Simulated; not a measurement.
# CH6ClSi2: results and run times by method

CH6ClSi2 (SMILES [SiH2]C[SiH2]Cl) has 10 atoms, and is taken here as neutral and with spin multiplicity 2. A run at the r²SCAN-D4/def2-SVP level (98 basis functions) needed 1.5 s, on 2 threads of an Intel Xeon 6975P-C (Granite Rapids). Every run below took under ten seconds.

Neighbour distances: Si–Cl 2.02 Å, Si–C 1.90 Å, Si–H 1.46 Å, C–H 1.09 Å. Single points, run with an electronic-structure code. Settings: unrestricted. Hardware for each run: 2 threads of an Intel Xeon 6975P-C (Granite Rapids).

| Method | Basis | Energy (hartree) | Wall time | Notes |
| --- | --- | --- | --- | --- |
| r²SCAN-D4 | def2-SVP (98 functions) | −1080.43961 | 1.5 s | no search from other starts |
| HF | STO-3G (38 functions) | −1066.71038 | 0.16 s |  |

No ratio is drawn from the two times, since the runs differ in settings.

The r²SCAN-D4/def2-SVP run was launched with `dft run input.yaml --threads 2 --pin off --max-ram 4350MiB --events-out events.jsonl --progress --plain --runs-dir runs`.

Each time is the wall time of a single run on a host shared with other jobs, which makes it rough. The times of the program are those of a development build of December 2026. Unless noted, its times include a search for a lower state from other starts. Results belong to these settings; their convergence is not shown here.
